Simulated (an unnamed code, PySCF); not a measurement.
# The cost of calculations on C5H9N

C5H9N (SMILES [C-]#[N+]C(C)(C)C) has 15 atoms, and is taken here as neutral and with spin multiplicity 1. A run at the CCSD(T)/def2-TZVPP level (312 basis functions) took 14 s in the unnamed code, on one NVIDIA H100 GPU and 2 threads of an AMD EPYC 7R13 (Zen 3).

Neighbour distances: C–N 1.16 to 1.43 Å, C–C 1.53 Å, C–H 1.09 Å. Single points, run with the unnamed code. Each one ran with one NVIDIA H100 GPU and 2 threads of an AMD EPYC 7R13 (Zen 3).

| Method | Basis | Energy (hartree) | Correlation energy (hartree) | HOMO–LUMO gap (eV) | Dipole (D) | Wall time | Notes |
| --- | --- | --- | --- | --- | --- | --- | --- |
| LDA | def2-TZVPP (312 functions) | −248.45715 | – | 6.52 | – | 12 s |  |
| revPBE-D4 | def2-TZVPP (312 functions) | −250.71854 | – | 6.76 | – | 15 s |  |
| B97M-V | def2-TZVPP (312 functions) | −250.75840 | – | 7.63 | – | 12 s |  |
| r²SCAN-D4 | def2-TZVPP (312 functions) | −250.60622 | – | 7.42 | 4.16 | 18 s | also forces |
| HSE06-D4 | def2-TZVPP (312 functions) | −250.44316 | – | 8.49 | – | 13 s |  |
| PBE0-D4 | def2-TZVPP (312 functions) | −250.45895 | – | 9.27 | – | 14 s |  |
| r²SCANh-D4 | def2-TZVPP (312 functions) | −250.59595 | – | 8.43 | – | 14 s |  |
| B2PLYP | def2-TZVPP (312 functions) | −250.53501 | – | – | – | 12 s | 6 frozen orbitals |
| MP2 | def2-QZVPP (612 functions) | −250.20677 | −1.09453 | – | – | 12 s | 6 frozen orbitals |
| RPA@PBE | def2-TZVPP (312 functions) | −250.73741 | −1.69198 | – | – | 11 s | 6 frozen orbitals |
| CCSD(T) | def2-TZVPP (312 functions) | −250.22490 | −1.12370 | – | – | 14 s | 6 frozen orbitals |

No ratio to LDA/def2-TZVPP is drawn for the higher levels, because of different settings or a GPU on a shared host. A busy host probably lengthened the runs of MP2/def2-QZVPP and CCSD(T)/def2-TZVPP.

Another geometry was used too. Neighbour distances: C–N 1.16 to 1.41 Å, C–C 1.53 Å, C–H 1.09 Å. Single points, computed with PySCF 2.14.0. Settings: 6-31G* (102 functions).

| Method | Energy (hartree) | Correlation energy (hartree) | HOMO–LUMO gap (eV) | Dipole (D) | Hardware | Notes |
| --- | --- | --- | --- | --- | --- | --- |
| PBE | −250.30958 | – | 6.73 | 3.85 | 1 thread, Arm Neoverse V2 |  |
| r²SCAN | −250.49472 | – | 7.44 | 3.85 | 1 thread, Arm Neoverse V2 |  |
| PBE0 | −250.35036 | – | 9.62 | 3.78 | 1 thread, Arm Neoverse V2 |  |
| B2PLYP | −250.35830 | – | – | – | 1 thread, Arm Neoverse V1 | 6 frozen orbitals |
| CCSD(T) | −249.87901 | −0.87453 | – | – | 1 thread, Arm Neoverse V2 | 6 frozen orbitals |

Another geometry was used too. Neighbour distances: C–N 1.17 to 1.43 Å, C–C 1.53 Å, C–H 1.10 Å. NMR calculations, run with PySCF 2.14.0 (with in-house routines). Settings: density fitting.

| Method | Basis | Mean C shielding (ppm) | Mean H shielding (ppm) | HOMO–LUMO gap (eV) | Hardware | Notes |
| --- | --- | --- | --- | --- | --- | --- |
| PBE | pcSseg-1 (147 functions) | 115.1 | 29.77 | 6.68 | 1 thread, Arm Neoverse V1 |  |
| PBE0 | cc-pVTZ (306 functions) | 122.9 | 29.97 | 9.32 | 1 thread, Intel Xeon Platinum 8375C (Ice Lake) | also field gradients |

The CCSD(T)/def2-TZVPP run was launched with `dft run in.yaml --threads 2 --pin off --events-out ev --progress --plain --max-ram 32768MiB --backend cuda --devices 0, --max-vram 18GiB`.

Each time is the wall time of a single run on a host shared with other jobs, which makes it rough. Other jobs may have used the GPU too. The unnamed code was a development build of December 2026, and later builds may differ in speed. Unless noted, its times include a search for a lower state from other starts. Results belong to these settings; their convergence is not shown here.
